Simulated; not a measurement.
# Timings for GaGeSiH6: HF and r²SCAN

GaGeSiH6 has 9 atoms, and is taken here with a charge of +1 and with spin multiplicity 1. A run at the r²SCAN-D4/def2-SVP level (112 basis functions) needed 2.1 s, on 1 thread of an Intel Xeon 6975P-C (Granite Rapids). Every run below took under ten seconds.

Neighbour distances include: Ga–Ge 2.84 Å, Ge–Si 2.55 Å, Ge–H 1.79 Å, Ga–H 1.55 to 1.91 Å. Single points, run with an electronic-structure code. Hardware for each run: 1 thread of an Intel Xeon 6975P-C (Granite Rapids).

| Method | Basis | Energy (hartree) | HOMO–LUMO gap (eV) | Wall time | Notes |
| --- | --- | --- | --- | --- | --- |
| r²SCAN-D4 | def2-SVP (112 functions) | −4293.97115 | 2.93 | 2.1 s | no search from other starts |
| HF | STO-3G (51 functions) | −4241.42913 | – | 0.38 s |  |

No ratio is drawn from the two times, since the runs differ in settings.

The r²SCAN-D4/def2-SVP run was launched with `dft run input.yaml --threads 1 --pin off --max-ram 2610MiB --events-out events.jsonl --progress --plain --runs-dir runs`.

Times are wall-clock times, each measured once on a host shared with other jobs, which makes it rough. The times of the program are those of a development build of December 2026. Unless noted, its times include a search for a lower state from other starts. The results hold for the settings shown, and need not be converged.
